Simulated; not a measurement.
# How long does r²SCAN take for NaFeN?

The system is a periodic cell of composition NaFeN. A run at the r²SCAN level (6 atoms, 8×8×10 k mesh) finished in 43 s, on 1 thread of an Intel Xeon Platinum 8581C (Emerald Rapids). Every run below took under a minute.

Cell: 6 atoms, edges of 5.110, 5.110 and 3.470 Å, angles of 90°, 90° and 81.1°, 14.92 Å³ per atom. Single points with forces and stress, run with an electronic-structure code. Settings: an 8×8×10 k mesh; no spin polarisation. Each run used 1 thread of an Intel Xeon Platinum 8581C (Emerald Rapids).
- PBE (plane waves to 420 eV with PAW): 16 s; no gap, pressure −3.3 GPa, largest force 0.673 eV/Å
- r²SCAN (plane waves to 500 eV with PAW): 43 s; no gap, pressure −6.3 GPa, largest force 0.877 eV/Å

No cost ratio is given, since the runs differ in settings. The forces show that the atoms are well away from equilibrium.

The r²SCAN run was launched with `dft run input.yaml --threads 1 --pin off --max-ram 2560MiB --backend cpu --events-out ev --progress --plain --runs-dir out`.

Each time is the wall time of a single run on a host shared with other jobs, which makes it rough. The program was a development build of December 2026, and later builds may differ in speed. The results hold for the settings shown, and need not be converged.
